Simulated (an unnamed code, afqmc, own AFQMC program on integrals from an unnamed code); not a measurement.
# What PBE and CCSDT(Q) cost for H2F

H2F has 3 atoms, and is taken here as neutral and with spin multiplicity 2. A run at the CCSDT(Q)/cc-pVTZ level (58 basis functions) finished in 57 s in the unnamed code, on 1 thread of an Arm Neoverse V1.

Neighbour distances: F–H 0.90 Å. No bond of normal length joins H and HF, which come within 1.24 Å. The geometry need not be a minimum. Single points, run with the unnamed code.

| Method | Basis | Energy (hartree) | Correlation energy (hartree) | Wall time | Hardware | Notes |
| --- | --- | --- | --- | --- | --- | --- |
| LDA | cc-pVTZ (58 functions) | −100.30804 | – | 0.27 s | 1 thread, Arm Neoverse V1 | unrestricted |
| PBE | cc-pVTZ (58 functions) | −100.87631 | – | 0.54 s | 1 thread, Arm Neoverse V1 | unrestricted |
| r²SCAN | cc-pVTZ (58 functions) | −100.93413 | – | 1.2 s | 1 thread, Arm Neoverse V1 | unrestricted |
| HF | cc-pVTZ (58 functions) | −100.54313 | – | 0.70 s | 1 thread, Arm Neoverse V1 | unrestricted |
| B3LYP | cc-pVTZ (58 functions) | −100.97898 | – | 0.57 s | 1 thread, Arm Neoverse V1 | unrestricted |
| PBE0 | cc-pVTZ (58 functions) | −100.87838 | – | 0.51 s | 1 thread, Arm Neoverse V1 | unrestricted |
| ωB97M-V | cc-pVTZ (58 functions) | −100.93340 | – | 2.5 s | 1 thread, Arm Neoverse V1 | unrestricted |
| B2PLYP | cc-pVTZ (58 functions) | −100.91958 | – | 0.69 s | 1 thread, Arm Neoverse V1 | 1 frozen orbital; unrestricted |
| MP2 | def2-SVPD (39 functions) | −100.64595 | −0.21614 | 0.21 s | 1 thread, Arm Neoverse V2 | 1 frozen orbital; unrestricted; also forces |
| RPA@PBE | cc-pVTZ (58 functions) | −100.96049 | −0.42938 | 0.72 s | 1 thread, Arm Neoverse V1 | 1 frozen orbital; unrestricted |
| SC-NEVPT2(3,3) | cc-pVTZ (58 functions) | −100.81750 | – | 0.57 s | 1 thread, Arm Neoverse V1 | frozen core; restricted open-shell |
| CCSD(T) | cc-pVTZ (58 functions) | −100.82784 | −0.28471 | 1.1 s | 1 thread, Arm Neoverse V1 | 1 frozen orbital; unrestricted |
| CCSD(T) | def2-QZVPP (117 functions) | −100.86478 | −0.30931 | 4.9 s | 1 × NVIDIA H100 + 1 thread, AMD EPYC 7R13 (Zen 3) | 1 frozen orbital; unrestricted |
| CCSDT | def2-SVP (24 functions) | −100.62590 | −0.20961 | 11 s | 1 thread, Arm Neoverse V1 | 1 frozen orbital; unrestricted; also forces |
| CCSDT(Q) | cc-pVTZ (58 functions) | −100.82814 | −0.28501 | 57 s | 1 thread, Arm Neoverse V1 | 1 frozen orbital; unrestricted |
| CCSDTQ | cc-pVDZ (24 functions) | −100.71597 | −0.21238 | 11 s | 1 × NVIDIA H100 + 2 threads, AMD EPYC 7R13 (Zen 3) | 1 frozen orbital; unrestricted |
| full CI | cc-pVDZ (24 functions) | −100.71598 | – | 10 s | 1 × NVIDIA H100 + 2 threads, AMD EPYC 7R13 (Zen 3) | 1 frozen orbital; restricted open-shell |

No ratio to PBE/cc-pVTZ is drawn for the higher levels, because of different hardware or settings or searches for a lower state. CCSDT(Q)/cc-pVTZ lies 0.30 millihartree below CCSD(T)/cc-pVTZ.

The geometry is the same as above. Single point, computed with afqmc (an in-house AFQMC program). Settings: cc-pVTZ (58 functions); unrestricted; 9 correlated electrons; integrals made beforehand. AFQMC/HF (phaseless, with the HF trial state; statistical error 0.90 millihartree) result: energy −100.82893 hartree.

The CCSDT(Q)/cc-pVTZ run was launched with `dft run in.yaml --threads 1 --pin off --events-out ev --progress --plain --max-ram 2393MiB`.

Each time is the wall time of a single run on a shared host, where other jobs can slow it. Other jobs may have used the GPU too. The unnamed code was a development build of December 2026, and later builds may differ in speed. Unless noted, its times include a search for a lower state from other starts. Results belong to these settings; their convergence is not shown here.
